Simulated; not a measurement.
# The cost of calculations on GeNH3OClF

GeNH3OClF (SMILES [F][Ge-2][Cl].[NH2+]=[OH+]) has 8 atoms, and is taken here as neutral and with spin multiplicity 1. A run at the r²SCAN-D4/def2-SVP level (107 basis functions) finished in 7.5 s, on 1 thread of an AMD EPYC (Zen 3). Every run below took under ten seconds.

Neighbour distances include: Ge–Cl 2.21 Å, Ge–F 1.86 Å, N–O 1.41 Å, O–H 0.98 Å. No bond of normal length joins GeClF and NH3O, which come within 2.27 Å. Single points, computed with an electronic-structure code. Each run used 1 thread of an AMD EPYC (Zen 3).
- r²SCAN-D4 (def2-SVP, 107 functions; no search from other starts): 7.5 s; energy −2768.14248 hartree, HOMO–LUMO gap 4.82 eV
- HF (STO-3G, 45 functions): 1.2 s; energy −2733.70410 hartree

No cost ratio is given, since the runs differ in settings.

The r²SCAN-D4/def2-SVP run was launched with `dft run input.yaml --threads 1 --pin off --max-ram 2610MiB --events-out events.jsonl --progress --plain --runs-dir runs`.

Times are wall-clock times, each measured once on a shared host, where other jobs can slow it. The program was a development build of December 2026, and later builds may differ in speed. Unless noted, its times include a search for a lower state from other starts. Results belong to these settings; their convergence is not shown here.
